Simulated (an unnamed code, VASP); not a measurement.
# How long does r²SCAN take for Al27H?

The system is a supercell of composition Al27H. A relaxation of the atoms at the r²SCAN level (28 atoms, 4×4×4 k mesh) took 37 s in the unnamed code, on 4 threads of an Intel Xeon Platinum 8259CL (Cascade Lake).

Starting cell: 28 atoms, edges of 8.467 Å, angles of 60°, 15.33 Å³ per atom. Relaxation of the atoms, run with the unnamed code. Settings: plane waves to 500 eV with PAW; a 4×4×4 k mesh; no spin polarisation. r²SCAN took 37 s on 4 threads of an Intel Xeon Platinum 8259CL (Cascade Lake). Result: no gap.

Another structure of this composition, at the start: 28 atoms, edges of 8.516 Å, angles of 60°, 15.60 Å³ per atom. Relaxation of the atoms, computed with VASP 6.6.1. Settings: plane waves to 450 eV with PAW (Al, H); a 4×4×4 k mesh; no spin polarisation; PBEsol. Result: no gap.

The r²SCAN run was launched with `dft run input.yaml --threads 4 --pin off --max-ram 14336MiB --backend cpu --events-out ev --progress --plain --runs-dir out`.

Each time is the wall time of a single run on a host shared with other jobs, which makes it rough. The unnamed code was a development build of December 2026, and later builds may differ in speed. The results hold for the settings shown, and need not be converged.
